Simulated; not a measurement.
# Timings for C4H9BF2: LDA, CCSD(T) and more

C4H9BF2 (SMILES CC(C)(C)B(F)F) has 16 atoms, and is taken here as neutral and with spin multiplicity 1. A run at the CCSD(T)/def2-SVP level (143 basis functions) took 32 s, on 4 threads of an Arm Neoverse V1. Every run below took under a minute.

Neighbour distances: B–F 1.32 Å, C–C 1.53 to 1.54 Å, B–C 1.57 Å, C–H 1.09 Å. Single points, computed with an electronic-structure code. Each run used 4 threads of an Arm Neoverse V1.

| Method | Basis | Energy (hartree) | Correlation energy (hartree) | HOMO–LUMO gap (eV) | Dipole (D) | Wall time | Notes |
| --- | --- | --- | --- | --- | --- | --- | --- |
| LDA | def2-TZVPP (343 functions) | −379.62751 | – | 6.32 | – | 2.5 s |  |
| BLYP-D4 | def2-TZVPP (343 functions) | −382.57344 | – | 6.60 | – | 4.0 s |  |
| B97M-V | def2-TZVPP (343 functions) | −382.62288 | – | 7.38 | – | 17 s |  |
| r²SCAN-D4 | def2-TZVPP (343 functions) | −382.48048 | – | 7.28 | 1.56 | 8.5 s | also forces |
| HSE06-D4 | def2-TZVPP (343 functions) | −382.24178 | – | 8.24 | – | 6.5 s |  |
| PBE0-D4 | def2-TZVPP (343 functions) | −382.26243 | – | 9.03 | – | 6.0 s |  |
| ωB97X-V | def2-TZVPP (343 functions) | −382.56107 | – | 13.58 | – | 14 s |  |
| B2PLYP | def2-TZVPP (343 functions) | −382.39353 | – | – | – | 12 s | 7 frozen orbitals |
| MP2 | def2-TZVPP (343 functions) | −381.86824 | −1.29558 | – | – | 8.5 s | 7 frozen orbitals |
| RPA@PBE | def2-TZVPP (343 functions) | −382.57852 | −2.07780 | – | – | 13 s | 7 frozen orbitals |
| CCSD(T) | def2-SVP (143 functions) | −381.24194 | −1.11637 | – | – | 32 s | 7 frozen orbitals |

With matching settings and hardware, B2PLYP/def2-TZVPP took about 4.8 times as long as LDA/def2-TZVPP, MP2/def2-TZVPP about 3.4 times and RPA@PBE/def2-TZVPP about 5.0 times. No ratio to LDA/def2-TZVPP is drawn for r²SCAN-D4/def2-TZVPP or CCSD(T)/def2-SVP, since the runs differ in settings.

The CCSD(T)/def2-SVP run was launched with `dft run in.yaml --threads 4 --pin off --events-out ev --progress --plain --max-ram 11315MiB`.

Each time is the wall time of a single run on a host shared with other jobs, which makes it rough. The program was a development build of December 2026, and later builds may differ in speed. Unless noted, its times include a search for a lower state from other starts. The results hold for the settings shown, and need not be converged.
